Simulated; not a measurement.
# Timings for Re2Cl3: PBE and r²SCAN

The system is a crystal of composition Re2Cl3. A run at the r²SCAN level (5 atoms, 6×6×8 k mesh) took 19 s, on 1 thread of an Intel Xeon at 2.5 GHz (Skylake/Cascade Lake).

Cell: 5 atoms, space group P6/mmm, edges of 4.766, 4.766 and 4.657 Å, angles of 90°, 90° and 120°, 18.32 Å³ per atom. Single points with forces and stress, run with an electronic-structure code. Settings: a 6×6×8 k mesh; no spin polarisation. Hardware for each run: 1 thread of an Intel Xeon at 2.5 GHz (Skylake/Cascade Lake).
- PBE (plane waves to 420 eV with PAW; also bands on a path, DOS, Bader charges, populations and fields on a grid): 1.7 min; no gap, pressure 0.0 GPa
- r²SCAN (plane waves to 500 eV with PAW): 19 s; no gap, pressure −1.8 GPa

No cost ratio is given, since the runs differ in settings.

The r²SCAN run was launched with `dft run input.yaml --threads 1 --pin off --max-ram 2560MiB --backend cpu --events-out ev --progress --plain --runs-dir out`.

Times are wall-clock times, each measured once on a host shared with other jobs, which makes it rough. The times of the program are those of a development build of December 2026. The results hold for the settings shown, and need not be converged.
